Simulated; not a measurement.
# C2H9BN2Si: results and run times by method

C2H9BN2Si (SMILES C[SiH]1CNBN1) has 15 atoms, and is taken here as neutral and with spin multiplicity 1. A run at the CCSD(T)/def2-SVP level (133 basis functions) took 15 s, on 4 threads of an Arm Neoverse V1. Every run below took under a minute.

Neighbour distances include: Si–N 1.75 Å, Si–C 1.87 to 1.91 Å, C–N 1.45 Å, B–N 1.41 to 1.43 Å. Single points, run with an electronic-structure code. Each one ran with 4 threads of an Arm Neoverse V1.

| Method | Basis | Energy (hartree) | Correlation energy (hartree) | Wall time | Notes |
| --- | --- | --- | --- | --- | --- |
| MP2 | def2-TZVPP (323 functions) | −504.68924 | −0.98137 | 6.0 s | 10 frozen orbitals |
| CCSD(T) | def2-SVP (133 functions) | −504.24467 | −0.88386 | 15 s | 10 frozen orbitals |

No ratio is drawn from the two times, since the runs differ in settings.

Another geometry was used too. Neighbour distances include: Si–N 1.73 Å, Si–C 1.90 to 1.92 Å, C–N 1.45 Å, B–N 1.39 to 1.44 Å. Single point, run with an electronic-structure code. Settings: def2-SVP (133 functions); no search from other starts. r²SCAN-D4 took 1.7 s on 4 threads of an Arm Neoverse V1. Result: energy −505.18249 hartree.

The CCSD(T)/def2-SVP run was launched with `dft run input.yaml --threads 4 --pin off --max-ram 7830MiB --events-out events.jsonl --progress --plain --runs-dir runs`.

Times are wall-clock times, each measured once on a shared host, where other jobs can slow it. The times of the program are those of a development build of December 2026. Unless noted, its times include a search for a lower state from other starts. The results hold for the settings shown, and need not be converged.
